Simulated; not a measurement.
# GeH2OCl at 9 levels of theory: results, times and hardware

GeH2OCl has 5 atoms, and is taken here with a charge of +1 and with spin multiplicity 1. A run at the CCSD(T)/def2-TZVPP level (149 basis functions) finished in 27 s, on 2 threads of an Arm Neoverse V2. Every run below took under a minute.

Neighbour distances: Ge–Cl 2.05 Å, Ge–O 1.69 Å, Ge–H 1.51 Å, O–H 0.97 Å. Single points, run with an electronic-structure code. Settings: def2-TZVPP (149 functions). Hardware for each run: 2 threads of an Arm Neoverse V2.

| Method | Energy (hartree) | Correlation energy (hartree) | HOMO–LUMO gap (eV) | Wall time | Notes |
| --- | --- | --- | --- | --- | --- |
| PBE-D4 | −2612.84747 | – | – | 1.4 s |  |
| r²SCAN-D4 | −2613.34814 | – | – | 3.3 s |  |
| B3LYP-D4 | −2613.48759 | – | – | 2.3 s |  |
| PBE0-D4 | −2612.93251 | – | 7.18 | 2.0 s |  |
| ωB97M-V | −2613.26239 | – | – | 6.5 s |  |
| CCSD(T) | −2611.41210 | −0.69878 | – | 27 s | 15 frozen orbitals |

With matching settings and hardware, r²SCAN-D4 took about 2.4 times as long as PBE-D4, ωB97M-V about 4.6 times and CCSD(T) about 19 times.

Another geometry was used too. Neighbour distances: Ge–Cl 2.05 Å, Ge–O 1.70 Å, Ge–H 1.52 Å, O–H 0.97 Å. Single points, computed with an electronic-structure code. Settings: def2-TZVPP (149 functions). Each run used 1 thread of an Intel Xeon 6975P-C (Granite Rapids).

| Method | Energy (hartree) | Correlation energy (hartree) | Wall time | Notes |
| --- | --- | --- | --- | --- |
| PBE | −2612.84195 | – | 1.2 s |  |
| HF | −2610.71120 | – | 1.4 s |  |
| MP2 | −2611.36574 | −0.65450 | 2.0 s | 15 frozen orbitals |

No ratio to PBE is drawn for MP2, since the runs differ in settings.

The CCSD(T) run was launched with `dft run in.yaml --threads 2 --pin off --events-out ev --progress --plain --max-ram 4352MiB`.

Times are wall-clock times, each measured once on a shared host, where other jobs can slow it. The times of the program are those of a development build of December 2026. Unless noted, its times include a search for a lower state from other starts. The results hold for the settings shown, and need not be converged.
